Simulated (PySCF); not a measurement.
# How long does PBE0 take for C5H8O?

C5H8O (SMILES CC1CC(=O)C1) has 14 atoms, and is taken here as neutral and with spin multiplicity 1. An NMR calculation at the PBE0/pcSseg-1 level (142 basis functions) finished in 18 s in PySCF, on 1 thread of an Arm Neoverse V1. Every run below took under a minute.

Neighbour distances: C–O 1.20 Å, C–C 1.51 to 1.54 Å, C–H 1.09 Å. NMR calculations with field gradients, computed with PySCF 2.14.0 (with in-house routines). Settings: density fitting. Each one ran with 1 thread of an Arm Neoverse V1.
- PW91 (6-31++G**, 156 functions; also a triplet excitation): 18 s; mean C shielding 123.3 ppm, mean H shielding 29.45 ppm, HOMO–LUMO gap 3.84 eV
- B97-2 (MINI, 38 functions; continuum solvent, acetonitrile): 3.5 s; mean C shielding 166.4 ppm, mean H shielding 27.92 ppm, HOMO–LUMO gap 6.33 eV
- PBE0 (pcSseg-1, 142 functions; also fields on a grid): 18 s; mean C shielding 113.5 ppm, mean H shielding 29.48 ppm, HOMO–LUMO gap 6.53 eV

No ratio to PW91/6-31++G** is drawn for B97-2/MINI or PBE0/pcSseg-1, since the runs differ in settings.

Times are wall-clock times, each measured once on a host shared with other jobs, which makes it rough. Results belong to these settings; their convergence is not shown here.
